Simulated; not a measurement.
# How long does PBE0 take for Na3?

Na3 has 3 atoms, and is taken here as neutral and with spin multiplicity 2. A run at the PBE0/def2-TZVP level (96 basis functions) took 9.0 s, on 4 threads of an Intel Xeon Platinum 8581C (Emerald Rapids). Every run below took under ten seconds.

Neighbour distances: Na–Na 3.45 Å. Single points, run with an electronic-structure code. Settings: def2-TZVP (96 functions); unrestricted. Each run used 4 threads of an Intel Xeon Platinum 8581C (Emerald Rapids).
- PBE (no search from other starts; started from an earlier run): 1.7 s; energy −486.51934 hartree
- r²SCAN (no search from other starts; started from an earlier run): 4.0 s; energy −486.76624 hartree
- PBE0: 9.0 s; energy −486.56018 hartree

No ratio to PBE is drawn for r²SCAN or PBE0, because of different settings or a start from an earlier run.

The PBE0 run was launched with `dft run in.yaml --threads 4 --pin off --events-out ev --progress --plain --max-ram 3916MiB`.

Times are wall-clock times, each measured once on a shared host, where other jobs can slow it. The times of the program are those of a development build of December 2026. Unless noted, its times include a search for a lower state from other starts. Results belong to these settings; their convergence is not shown here.
